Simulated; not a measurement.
# Timings for CH2AlClSi: PBE, CCSD(T) and more

CH2AlClSi has 6 atoms, and is taken here as neutral and with spin multiplicity 1. A run at the CCSD(T)/def2-TZVPP level (185 basis functions) needed 26 s, on 2 threads of an Arm Neoverse V2. Every run below took under a minute.

Neighbour distances include: Al–Cl 2.10 Å, Al–Si 2.83 Å, Si–C 1.68 Å, Al–C 1.94 Å. Single points, computed with an electronic-structure code. Settings: def2-TZVPP (185 functions). Each run used 2 threads of an Arm Neoverse V2.

| Method | Energy (hartree) | Correlation energy (hartree) | HOMO–LUMO gap (eV) | Wall time | Notes |
| --- | --- | --- | --- | --- | --- |
| PBE-D4 | −1030.96170 | – | – | 2.1 s |  |
| r²SCAN-D4 | −1031.37428 | – | – | 4.0 s |  |
| B3LYP-D4 | −1031.55094 | – | – | 2.8 s |  |
| PBE0-D4 | −1031.04865 | – | 4.87 | 3.2 s |  |
| ωB97M-V | −1031.41433 | – | – | 9.5 s |  |
| CCSD(T) | −1030.02520 | −0.58786 | – | 26 s | 16 frozen orbitals |

With matching settings and hardware, r²SCAN-D4 took about 1.9 times as long as PBE-D4, ωB97M-V about 4.5 times and CCSD(T) about 12 times.

The CCSD(T) run was launched with `dft run in.yaml --threads 2 --pin off --events-out ev --progress --plain --max-ram 4352MiB`.

Each time is the wall time of a single run on a shared host, where other jobs can slow it. The times of the program are those of a development build of December 2026. Unless noted, its times include a search for a lower state from other starts. Results belong to these settings; their convergence is not shown here.
